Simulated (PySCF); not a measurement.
# CH5O3Sn at 9 levels of theory: results, times and hardware

CH5O3Sn has 10 atoms, and is taken here with a charge of −1 and with spin multiplicity 1. A run at the CCSD(T)/def2-SVPD level (161 basis functions) needed 7.7 min in PySCF, on 2 threads of an Intel Xeon Platinum 8559C (Emerald Rapids).

Neighbour distances: Sn–O 1.87 to 2.02 Å, Sn–C 2.15 Å, O–H 0.96 Å, C–H 1.09 Å. Single points, computed with PySCF 2.14.0. Settings: density fitting; core potential. Each one ran with 2 threads of an Intel Xeon Platinum 8559C (Emerald Rapids).

| Method | Basis | Energy (hartree) | Correlation energy (hartree) | HOMO–LUMO gap (eV) | Wall time | Notes |
| --- | --- | --- | --- | --- | --- | --- |
| PBE-D4 | def2-TZVPPD (298 functions) | −481.02093 | – | 2.83 | 32 s |  |
| SVWN5 | def2-TZVPPD (298 functions) | −478.99239 | – | 2.96 | 23 s |  |
| r²SCAN-D4 | def2-TZVPPD (298 functions) | −481.25248 | – | 3.52 | 57 s |  |
| B3LYP-D4 | def2-TZVPPD (298 functions) | −481.39338 | – | 4.37 | 21 s |  |
| PBE0-D4 | def2-TZVPPD (298 functions) | −481.01848 | – | 4.81 | 23 s |  |
| ωB97M-V | def2-TZVPPD (298 functions) | −481.16488 | – | 7.93 | 2.0 min |  |
| PBE-QIDH | def2-TZVPPD (298 functions) | −480.78788 | – | – | 30 s | 8 frozen orbitals |
| MP2 | def2-TZVPPD (298 functions) | −480.16097 | −1.27648 | – | 8.7 s | 8 frozen orbitals |
| CCSD(T) | def2-SVPD (161 functions) | −479.52134 | −0.96527 | – | 7.7 min | 8 frozen orbitals |

With matching settings and hardware, ωB97M-V/def2-TZVPPD took about 3.7 times as long as PBE-D4/def2-TZVPPD, PBE-QIDH/def2-TZVPPD about as long and MP2/def2-TZVPPD about 0.27 times. A ratio under one can come from fewer iterations or a quieter host. No ratio to PBE-D4/def2-TZVPPD is drawn for CCSD(T)/def2-SVPD, since the runs differ in settings.

The CCSD(T)/def2-SVPD run was launched with `python input.py`.

Each time is the wall time of a single run on a shared host, where other jobs can slow it. The results hold for the settings shown, and need not be converged.
